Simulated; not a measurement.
# CaAgAsO4: results and run times by method

The system is a crystal of composition CaAgAsO4. A run at the HSE06 level (14 atoms, 4×4×2 k mesh) took 67 s, on one NVIDIA H100 GPU and 2 threads of an AMD EPYC 7R13 (Zen 3).

Cell: 14 atoms, space group Cmcm, edges of 5.537, 5.537 and 7.067 Å, angles of 90°, 90° and 116.4°, 13.86 Å³ per atom. Single points with forces, stress and bands on a path, run with an electronic-structure code. Settings: no spin polarisation. Hardware for each run: one NVIDIA H100 GPU and 2 threads of an AMD EPYC 7R13 (Zen 3).

| Method | Basis | k mesh | Gap (eV) | Pressure (GPa) | Largest force (eV/Å) | Wall time | Notes |
| --- | --- | --- | --- | --- | --- | --- | --- |
| PBE | PAW, 420 eV | 6×6×4 | 1.44 | 4.9 | 0.665 | 7.9 s |  |
| r²SCAN | PAW, 500 eV | 6×6×4 | 1.91 | 0.0 | 0.004 | 6.6 s | also fields on a grid |
| HSE06 | PAW, 420 eV | 4×4×2 | 3.11 | 0.3 | 0.293 | 67 s |  |
| PBE0 | PAW, 420 eV | 4×4×2 | 3.85 | 0.2 | 0.289 | 75 s | also fields on a grid |

No ratio to PBE is drawn for r²SCAN, HSE06 or PBE0, since the runs differ in settings.

Starting cell: 14 atoms, space group Cmcm, edges of 5.612, 5.612 and 7.130 Å, angles of 90°, 90° and 116.2°, 14.39 Å³ per atom. Relaxation of cell and atoms, computed with an electronic-structure code. Settings: plane waves to 500 eV with PAW; a 6×6×4 k mesh; no spin polarisation. r²SCAN took 24 s on one NVIDIA H100 GPU and 2 threads of an AMD EPYC 7R13 (Zen 3). Result: relaxed volume 13.86 Å³/atom, gap 1.91 eV.

Times are wall-clock times, each measured once on a shared host, where other jobs can slow it. Other jobs may have used the GPU too. The times of the program are those of a development build of December 2026. Gaps are read on the k mesh, which can miss the band edges. Results belong to these settings; their convergence is not shown here.
